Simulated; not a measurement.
# COSZn at 2 levels of theory: results, times and hardware

COSZn has 4 atoms, and is taken here as neutral and with spin multiplicity 1. A run at the r²SCAN-D4/def2-SVP level (77 basis functions) needed 3.6 s, on 1 thread of an Intel Xeon at 2.5 GHz (Skylake/Cascade Lake). Every run below took under ten seconds.

Neighbour distances: Zn–S 2.77 Å, Zn–C 2.10 Å, S–O 1.65 Å, C–O 1.20 Å. Single points, run with an electronic-structure code. Hardware for each run: 1 thread of an Intel Xeon at 2.5 GHz (Skylake/Cascade Lake).

| Method | Basis | Energy (hartree) | Wall time | Notes |
| --- | --- | --- | --- | --- |
| r²SCAN-D4 | def2-SVP (77 functions) | −2290.18937 | 3.6 s | no search from other starts |
| HF | STO-3G (37 functions) | −2261.50712 | 2.8 s |  |

No ratio is drawn from the two times, since the runs differ in settings.

The r²SCAN-D4/def2-SVP run was launched with `dft run input.yaml --threads 1 --pin off --max-ram 2610MiB --events-out events.jsonl --progress --plain --runs-dir runs`.

Times are wall-clock times, each measured once on a shared host, where other jobs can slow it. The program was a development build of December 2026, and later builds may differ in speed. Unless noted, its times include a search for a lower state from other starts. Results belong to these settings; their convergence is not shown here.
